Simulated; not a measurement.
# How long does r²SCAN take for SrZn2P2?

The system is a crystal of composition SrZn2P2. A relaxation of cell and atoms at the r²SCAN level (5 atoms, 9×9×4 k mesh) took 47 s, on 1 thread of an Intel Xeon Platinum 8488C (Sapphire Rapids). Every run below took under a minute.

Starting cell: 5 atoms, space group P-3m1, edges of 4.081, 4.081 and 7.097 Å, angles of 90°, 90° and 120°, 20.47 Å³ per atom. Relaxations of cell and atoms, run with an electronic-structure code. Settings: no spin polarisation.

| Method | Basis | k mesh | Relaxed volume (Å³/atom) | Gap (eV) | Wall time | Hardware |
| --- | --- | --- | --- | --- | --- | --- |
| PBE | PAW, 420 eV | 12×12×4 | 20.81 | 0.83 | 48 s | 1 thread, Arm Neoverse V1 |
| r²SCAN | PAW, 500 eV | 9×9×4 | 20.47 | 1.13 | 47 s | 1 thread, Intel Xeon Platinum 8488C (Sapphire Rapids) |

No ratio is drawn from the two times, since the runs differ in hardware and settings.

The r²SCAN run was launched with `dft run input.yaml --threads 1 --pin off --max-ram 2560MiB --backend cpu --events-out ev --progress --plain --runs-dir out`.

Times are wall-clock times, each measured once on a shared host, where other jobs can slow it. The program was a development build of December 2026, and later builds may differ in speed. Gaps are read on the k mesh, which can miss the band edges. Results belong to these settings; their convergence is not shown here.
